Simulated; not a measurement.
# The cost of calculations on C2H3OZn

C2H3OZn has 7 atoms, and is taken here as neutral and with spin multiplicity 2. A run at the r²SCAN-D4/def2-SVP level (88 basis functions) finished in 2.9 s, on 2 threads of an Arm Neoverse V2.

Neighbour distances: C–O 1.17 Å, C–C 1.29 Å, Zn–H 1.72 Å, C–H 1.07 to 1.08 Å. No bond of normal length joins C2H2O and ZnH, which come within 2.68 Å. Single points, computed with an electronic-structure code. Settings: unrestricted. Each run used 2 threads of an Arm Neoverse V2.

| Method | Basis | Energy (hartree) | Wall time | Notes |
| --- | --- | --- | --- | --- |
| r²SCAN-D4 | def2-SVP (88 functions) | −1932.05122 | 2.9 s | no search from other starts |
| HF | STO-3G (36 functions) | −1907.70118 | 1.9 s |  |

No ratio is drawn from the two times, since the runs differ in settings. ⟨S²⟩ of the unrestricted determinant reaches 1.79, against 0.75 for a pure spin state.

The r²SCAN-D4/def2-SVP run was launched with `dft run input.yaml --threads 2 --pin off --max-ram 4350MiB --events-out events.jsonl --progress --plain --runs-dir runs`.

Times are wall-clock times, each measured once on a host shared with other jobs, which makes it rough. The times of the program are those of a development build of December 2026. Unless noted, its times include a search for a lower state from other starts. The results hold for the settings shown, and need not be converged.
